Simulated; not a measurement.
How long does RPA@PBE take for W2F4?

W2F4 has 6 atoms, and is taken here as neutral and with spin multiplicity 1. A run at the RPA@PBE/def2-TZVP level (204 basis functions) needed 16 s, on 2 threads of an AMD EPYC 7R13 (Zen 3), building on an earlier run.

Neighbour distances: W–W 2.19 Å, W–F 1.89 Å. Single points, run with an electronic-structure code. Settings: def2-TZVP (204 functions); no search from other starts; core potential; started from an earlier run. Hardware for each run: 2 threads of an AMD EPYC 7R13 (Zen 3).

Method      Energy (hartree)  Correlation energy (hartree)  HOMO–LUMO gap (eV)  Wall time  Notes
PBE-D4      −533.63154        –                             1.12                2.9 s
r²SCAN-D4   −533.80681        –                             1.32                6.5 s
PBE0-D4     −533.47633        –                             2.92                8.5 s      also forces
r²SCANh-D4  −533.72159        –                             2.01                8.5 s
B2PLYP      −533.44521        –                             –                   11 s       4 frozen orbitals
MP2         −532.65809        −1.90960                      –                   16 s       4 frozen orbitals
RPA@PBE     −533.22525        −2.60378                      –                   16 s       4 frozen orbitals

No ratio to PBE-D4 is drawn for the higher levels, because of different settings or a start from an earlier run.

The RPA@PBE run was launched with:
    dft run in.yaml --threads 2 --pin off --events-out ev --progress --plain --max-ram 32768MiB --backend cpu

Times are wall-clock times, each measured once on a shared host, where other jobs can slow it. The program was a development build of December 2026, and later builds may differ in speed. The results hold for the settings shown, and need not be converged.
